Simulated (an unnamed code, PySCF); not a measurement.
# C6H12: results and run times by method

C6H12 (SMILES CC(C)=C(C)C) has 18 atoms, and is taken here as neutral and with spin multiplicity 1. A run at the CCSD(T)/def2-TZVPP level (354 basis functions) finished in 14 s in the unnamed code, on one NVIDIA H100 GPU and 2 threads of an AMD EPYC 7R13 (Zen 3).

Neighbour distances: C–C 1.34 to 1.50 Å, C–H 1.09 to 1.10 Å. Single points, run with the unnamed code. Each run used one NVIDIA H100 GPU and 2 threads of an AMD EPYC 7R13 (Zen 3).

| Method | Basis | Energy (hartree) | Correlation energy (hartree) | HOMO–LUMO gap (eV) | Wall time | Notes |
| --- | --- | --- | --- | --- | --- | --- |
| LDA | def2-TZVPP (354 functions) | −233.68644 | – | 4.78 | 2.1 s |  |
| BLYP-D4 | def2-TZVPP (354 functions) | −235.82169 | – | 4.82 | 2.3 s |  |
| B97M-V | def2-TZVPP (354 functions) | −235.94449 | – | 5.28 | 3.9 s |  |
| r²SCAN-D4 | def2-TZVPP (354 functions) | −235.78538 | – | 5.19 | 3.8 s | also forces |
| BHLYP-D4 | def2-TZVPP (354 functions) | −235.79289 | – | 8.78 | 3.2 s |  |
| HSE06-D4 | def2-TZVPP (354 functions) | −235.63293 | – | 6.11 | 3.7 s |  |
| PBE0-D4 | def2-TZVPP (354 functions) | −235.64906 | – | 6.89 | 2.3 s |  |
| PBE-QIDH | def2-TZVPP (354 functions) | −235.60561 | – | – | 4.5 s | 6 frozen orbitals |
| MP2 | def2-QZVPP (702 functions) | −235.37422 | −1.10445 | – | 8.0 s | 6 frozen orbitals |
| RPA@PBE | def2-TZVPP (354 functions) | −235.94911 | −1.74511 | – | 6.0 s | 6 frozen orbitals |
| CCSD(T) | def2-TZVPP (354 functions) | −235.40641 | −1.14751 | – | 14 s | 6 frozen orbitals |

No ratio to LDA/def2-TZVPP is drawn for the higher levels, because of different settings or a GPU on a shared host.

Another geometry was used too. Neighbour distances: C–C 1.34 to 1.50 Å, C–H 1.09 Å. Single points, computed with PySCF 2.14.0. Settings: 6-31G* (108 functions). Hardware for each run: 1 thread of an Intel Xeon at 2.7 GHz.

| Method | Energy (hartree) | Correlation energy (hartree) | HOMO–LUMO gap (eV) | Notes |
| --- | --- | --- | --- | --- |
| PBE | −235.49445 | – | 4.96 |  |
| r²SCAN | −235.67865 | – | 5.32 |  |
| PBE0 | −235.54560 | – | 7.08 |  |
| B2PLYP | −235.52668 | – | – | 6 frozen orbitals |
| CCSD(T) | −235.04598 | −0.87670 | – | 6 frozen orbitals |

The CCSD(T)/def2-TZVPP run was launched with `dft run in.yaml --threads 2 --pin off --events-out ev --progress --plain --max-ram 22528MiB --backend cuda --devices 0, --max-vram 18GiB`.

Times are wall-clock times, each measured once on a shared host, where other jobs can slow it. Other jobs may have used the GPU too. The unnamed code was a development build of December 2026, and later builds may differ in speed. Unless noted, its times include a search for a lower state from other starts. Results belong to these settings; their convergence is not shown here.
